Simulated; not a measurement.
# How long does CCSD(T) take for B3SiN3H8S?

B3SiN3H8S (SMILES [SiH3]B1NBNB(S)N1) has 16 atoms, and is taken here as neutral and with spin multiplicity 1. A run at the CCSD(T)/def2-SVP level (160 basis functions) finished in 4.3 min, on 2 threads of an AMD EPYC (Zen 3). Every run below took under five minutes.

Neighbour distances include: B–S 1.84 Å, B–Si 2.04 Å, B–N 1.43 to 1.44 Å, S–H 1.35 Å. Single points, run with an electronic-structure code. Hardware for each run: 2 threads of an AMD EPYC (Zen 3).

| Method | Basis | Energy (hartree) | Correlation energy (hartree) | Wall time | Notes |
| --- | --- | --- | --- | --- | --- |
| MP2 | def2-TZVPP (382 functions) | −930.12629 | −1.20024 | 96 s | 16 frozen orbitals |
| CCSD(T) | def2-SVP (160 functions) | −929.49594 | −1.07510 | 4.3 min | 16 frozen orbitals |

No ratio is drawn from the two times, since the runs differ in settings.

Another geometry was used too. Neighbour distances include: B–S 1.82 Å, B–Si 1.96 Å, B–N 1.42 to 1.43 Å, S–H 1.33 Å. Single point, run with an electronic-structure code. Settings: def2-SVP (160 functions); no search from other starts. r²SCAN-D4 took 16 s on 2 threads of an AMD EPYC (Zen 3). Result: energy −930.99609 hartree, HOMO–LUMO gap 5.12 eV.

The CCSD(T)/def2-SVP run was launched with `dft run input.yaml --threads 2 --pin off --max-ram 5220MiB --events-out events.jsonl --progress --plain --runs-dir runs`.

Times are wall-clock times, each measured once on a shared host, where other jobs can slow it. The times of the program are those of a development build of December 2026. Unless noted, its times include a search for a lower state from other starts. Results belong to these settings; their convergence is not shown here.
